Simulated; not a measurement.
How long does r²SCAN take for Ga2I3?

The system is a crystal of composition Ga2I3. A relaxation of cell and atoms at the r²SCAN level (20 atoms, 4×4×2 k mesh) finished in 15 min, on 6 threads of an Intel Xeon Platinum 8488C (Sapphire Rapids).

Starting cell: 20 atoms, space group P2_1/c, edges of 7.603, 8.715 and 13.453 Å, angles of 90°, 122.9° and 90°, 37.40 Å³ per atom. Relaxations of cell and atoms, run with an electronic-structure code. Settings: no spin polarisation.

Method  Basis                         k mesh  Relaxed volume (Å³/atom)  Gap (eV)  Wall time  Hardware                                                Notes
LDA     PAW, 420 eV                   4×4×4   33.60                     1.92      12 min     8 threads, Arm Neoverse V1
PBEsol  PAW, 420 eV                   4×4×4   36.16                     2.00      12 min     8 threads, Arm Neoverse V1                              also fields on a grid
r²SCAN  PAW (an earlier set), 500 eV  4×4×2   39.45                     2.65      15 min     6 threads, Intel Xeon Platinum 8488C (Sapphire Rapids)

No ratio to LDA is drawn for r²SCAN, since the runs differ in hardware and settings.

The r²SCAN run was launched with:
    dft run input.yaml --threads 6 --pin off --max-ram 14336MiB --backend cpu --events-out ev --progress --plain --runs-dir out

Times are wall-clock times, each measured once on a host shared with other jobs, which makes it rough. The times of the program are those of a development build of December 2026. Gaps are read on the k mesh, which can miss the band edges. The results hold for the settings shown, and need not be converged.
